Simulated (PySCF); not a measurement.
# The cost of calculations on Zn2H5O4F2

Zn2H5O4F2 has 13 atoms, and is taken here with a charge of −1 and with spin multiplicity 1. An NMR calculation at the PBE0/pcSseg-1 level (217 basis functions) took 66 s in PySCF, on 1 thread of an Arm Neoverse V2. Every run below took under five minutes.

Neighbour distances include: Zn–Zn 2.73 Å, Zn–F 1.97 to 2.11 Å, Zn–O 1.76 to 1.98 Å, F–H 1.07 Å. NMR calculation with field gradients, computed with PySCF 2.14.0 (with in-house routines). Settings: pcSseg-1 (217 functions); density fitting. PBE0 took 66 s on 1 thread of an Arm Neoverse V2. Result: mean H shielding 29.76 ppm, HOMO–LUMO gap 6.72 eV.

The geometry is the same as above. TDDFT calculation with polarisability, run with PySCF 2.14.0 (with in-house routines). Settings: cc-pVDZ (195 functions); density fitting; continuum solvent, cyclohexane. PBE (3 singlets; Tamm–Dancoff) took 42 s on 1 thread of an Arm Neoverse V2. Result: lowest singlet excitation 4.05 eV, HOMO–LUMO gap 4.00 eV.

Each time is the wall time of a single run on a host shared with other jobs, which makes it rough. The results hold for the settings shown, and need not be converged.
